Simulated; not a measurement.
# Timings for C2H5AlSn: r²SCAN, CCSD(T) and more

C2H5AlSn has 9 atoms, and is taken here as neutral and with spin multiplicity 1. A run at the CCSD(T)/def2-SVP level (97 basis functions) took 15 s, on 2 threads of an Intel Xeon at 2.5 GHz (Skylake/Cascade Lake). Every run below took under a minute.

Neighbour distances include: Al–Sn 2.95 Å, Sn–C 2.28 Å, Al–C 1.95 Å, Al–H 1.59 Å. Single points, computed with an electronic-structure code. Settings: core potential. Each one ran with 2 threads of an Intel Xeon at 2.5 GHz (Skylake/Cascade Lake).
- PBE0 (def2-TZVPD, 218 functions; also forces): 21 s; energy −535.75020 hartree, HOMO–LUMO gap 3.37 eV, dipole 1.12 D
- MP2 (def2-TZVPP, 224 functions; 11 frozen orbitals): 14 s; energy −534.65119 hartree, correlation energy −0.73751 hartree
- CCSD(T) (def2-SVP, 97 functions; 11 frozen orbitals): 15 s; energy −534.23548 hartree, correlation energy −0.50123 hartree

No ratio to PBE0/def2-TZVPD is drawn for MP2/def2-TZVPP or CCSD(T)/def2-SVP, since the runs differ in settings.

Another geometry was used too. Neighbour distances include: Al–Sn 3.04 Å, Sn–C 2.30 to 2.31 Å, Al–C 2.00 Å, Al–H 1.55 Å. Single point, computed with an electronic-structure code. Settings: def2-SVP (97 functions); no search from other starts; core potential. r²SCAN-D4 took 4.2 s on 2 threads of an Intel Xeon at 2.5 GHz (Skylake/Cascade Lake). Result: energy −535.77412 hartree, HOMO–LUMO gap 1.69 eV.

The CCSD(T)/def2-SVP run was launched with `dft run input.yaml --threads 2 --pin off --max-ram 4350MiB --events-out events.jsonl --progress --plain --runs-dir runs`.

Times are wall-clock times, each measured once on a shared host, where other jobs can slow it. The program was a development build of December 2026, and later builds may differ in speed. Unless noted, its times include a search for a lower state from other starts. Results belong to these settings; their convergence is not shown here.
